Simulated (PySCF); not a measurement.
# How long does B3LYP take for BiNH3F3?

BiNH3F3 has 8 atoms, and is taken here as neutral and with spin multiplicity 1. A run at the B3LYP level (97 basis functions) took 4.2 s in PySCF, on 2 threads of an Arm Neoverse V2, building on an earlier run.

Neighbour distances: Bi–F 2.04 Å, Bi–N 2.66 Å, N–H 1.02 Å. Single points with forces, run with PySCF 2.14.0. Settings: Bi def2-SVP with ECP60, F def2-SVP, N def2-SVP, H def2-SVP (97 functions); density fitting; started from an earlier run. Each run used 2 threads of an Arm Neoverse V2.

| Method | Energy (hartree) | HOMO–LUMO gap (eV) | Dipole (D) | Wall time |
| --- | --- | --- | --- | --- |
| TPSS | −570.48610 | 5.45 | 6.47 | 7.0 s |
| B3LYP | −570.59157 | 6.95 | 6.73 | 4.2 s |

No ratio is drawn from the two times, because of a start from an earlier run.

The B3LYP run was launched with `OMP_NUM_THREADS=2 python run.py`.

Each time is the wall time of a single run on a shared host, where other jobs can slow it. The results hold for the settings shown, and need not be converged.
